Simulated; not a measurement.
# GeSiNH2F at 2 levels of theory: results, times and hardware

GeSiNH2F (SMILES N=[Si]=[GeH][F]) has 6 atoms, and is taken here as neutral and with spin multiplicity 1. A run at the r²SCAN-D4/def2-SVP level (88 basis functions) finished in 1.2 s, on 2 threads of an Arm Neoverse V2. Every run below took under ten seconds.

Neighbour distances include: Ge–Si 2.55 Å, Ge–F 1.86 Å, Si–N 1.59 Å, Ge–H 1.74 Å. Single points, computed with an electronic-structure code. Hardware for each run: 2 threads of an Arm Neoverse V2.
- r²SCAN-D4 (def2-SVP, 88 functions; no search from other starts): 1.2 s; energy −2521.68485 hartree
- HF (STO-3G, 39 functions): 0.14 s; energy −2490.14340 hartree

No cost ratio is given, since the runs differ in settings.

The r²SCAN-D4/def2-SVP run was launched with `dft run input.yaml --threads 2 --pin off --max-ram 4350MiB --events-out events.jsonl --progress --plain --runs-dir runs`.

Each time is the wall time of a single run on a shared host, where other jobs can slow it. The program was a development build of December 2026, and later builds may differ in speed. Unless noted, its times include a search for a lower state from other starts. The results hold for the settings shown, and need not be converged.
